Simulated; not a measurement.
# What LDA and CCSD(T) cost for C5H2BF7O3

C5H2BF7O3 (SMILES O[B-]1(F)OC(C(F)(F)F)=CC(C(F)(F)F)=[O+]1) has 18 atoms, and is taken here as neutral and with spin multiplicity 1. A run at the CCSD(T)/def2-TZVPP level (524 basis functions) finished in 95 s, on one NVIDIA H100 GPU and 11 threads of an AMD EPYC 7R13 (Zen 3).

Neighbour distances include: C–F 1.33 Å, B–F 1.35 Å, C–O 1.26 Å, B–O 1.39 to 1.55 Å. Single points, computed with an electronic-structure code. Each one ran with one NVIDIA H100 GPU and 11 threads of an AMD EPYC 7R13 (Zen 3).

| Method | Basis | Energy (hartree) | Correlation energy (hartree) | HOMO–LUMO gap (eV) | Dipole (D) | Wall time | Notes |
| --- | --- | --- | --- | --- | --- | --- | --- |
| LDA | def2-TZVPP (524 functions) | −1133.87169 | – | 3.24 | – | 2.5 s |  |
| BLYP-D4 | def2-TZVPP (524 functions) | −1141.71027 | – | 3.32 | – | 2.5 s |  |
| B97M-V | def2-TZVPP (524 functions) | −1141.53695 | – | 3.75 | – | 3.9 s |  |
| r²SCAN-D4 | def2-TZVPP (524 functions) | −1141.33584 | – | 3.65 | 1.87 | 3.8 s | also forces |
| HF | cc-pVTZ (508 functions) | −1136.45716 | – | – | 2.49 | 2.8 s | also forces |
| HSE06-D4 | def2-TZVPP (524 functions) | −1140.64407 | – | 4.53 | – | 2.5 s |  |
| PBE0-D4 | def2-TZVPP (524 functions) | −1140.69307 | – | 5.30 | – | 4.1 s |  |
| ωB97X-V | def2-TZVPP (524 functions) | −1141.46363 | – | 9.70 | – | 3.1 s |  |
| PBE-QIDH | def2-TZVPP (524 functions) | −1140.52629 | – | – | – | 3.8 s | 16 frozen orbitals |
| MP2 | def2-QZVPP (972 functions) | −1140.12728 | −3.56516 | – | – | 6.5 s | 16 frozen orbitals |
| RPA@PBE | def2-TZVPP (524 functions) | −1141.23266 | −4.92534 | – | – | 4.5 s | 16 frozen orbitals |
| CCSD(T) | def2-TZVPP (524 functions) | −1139.92964 | −3.41591 | – | – | 95 s | 16 frozen orbitals |

No ratio to LDA/def2-TZVPP is drawn for the higher levels, because of different settings or a GPU on a shared host.

The CCSD(T)/def2-TZVPP run was launched with `dft run in.yaml --threads 11 --pin off --events-out ev --progress --plain --max-ram 174080MiB --backend cuda --devices 0, --max-vram 75GiB`.

Times are wall-clock times, each measured once on a host shared with other jobs, which makes it rough. The program was a development build of December 2026, and later builds may differ in speed. Unless noted, its times include a search for a lower state from other starts. Results belong to these settings; their convergence is not shown here.
